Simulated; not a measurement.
# The cost of calculations on C5H15NbO5

C5H15NbO5 has 26 atoms, and is taken here with a charge of −1 and with spin multiplicity 2. A run at the B3LYP-D4/def2-TZVP level (440 basis functions) finished in 42 s, on 4 threads of an Arm Neoverse V2, building on an earlier run. Every run below took under five minutes.

Neighbour distances: Nb–O 1.89 to 1.93 Å, C–O 1.39 to 1.40 Å, C–H 1.10 to 1.11 Å. Single points, computed with an electronic-structure code. Settings: def2-TZVP (440 functions); unrestricted; no search from other starts; core potential. Hardware for each run: 4 threads of an Arm Neoverse V2.
- PBE-D4 (started from an earlier run): 51 s; energy −632.44551 hartree
- B3LYP-D4 (started from an earlier run): 42 s; energy −633.14695 hartree
- PBE0-D4: 60 s; energy −632.42698 hartree

No ratio to PBE-D4 is drawn for B3LYP-D4 or PBE0-D4, because of different settings or a start from an earlier run. The highest filled level lies above zero in at least one run, where the extra charge is then held only by the finite basis.

The B3LYP-D4 run was launched with `dft run in.yaml --threads 4 --pin off --events-out ev --progress --plain --max-ram 6963MiB`.

Each time is the wall time of a single run on a host shared with other jobs, which makes it rough. The program was a development build of December 2026, and later builds may differ in speed. The results hold for the settings shown, and need not be converged.
